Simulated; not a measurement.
# The cost of calculations on WAl6

The system is a crystal of composition WAl6. A run at the r²SCAN level (7 atoms, 6×6×6 k mesh) finished in 6.9 s, on 1 thread of an Intel Xeon 6975P-C (Granite Rapids). Every run below took under ten seconds.

Cell: 7 atoms, space group R-3, edges of 4.885 Å, angles of 99.3°, 15.91 Å³ per atom. Single points with forces and stress, computed with an electronic-structure code. Settings: a 6×6×6 k mesh; no spin polarisation. Each one ran with 1 thread of an Intel Xeon 6975P-C (Granite Rapids).
- PBE (plane waves to 420 eV with PAW): 2.6 s; no gap, pressure 0.1 GPa, largest force 0.003 eV/Å
- r²SCAN (plane waves to 500 eV with PAW): 6.9 s; no gap, pressure −2.9 GPa, largest force 0.034 eV/Å

No ratio is drawn from the two times, since the runs differ in settings.

The r²SCAN run was launched with `dft run input.yaml --threads 1 --pin off --max-ram 2560MiB --backend cpu --events-out ev --progress --plain --runs-dir out`.

Times are wall-clock times, each measured once on a shared host, where other jobs can slow it. The times of the program are those of a development build of December 2026. Results belong to these settings; their convergence is not shown here.
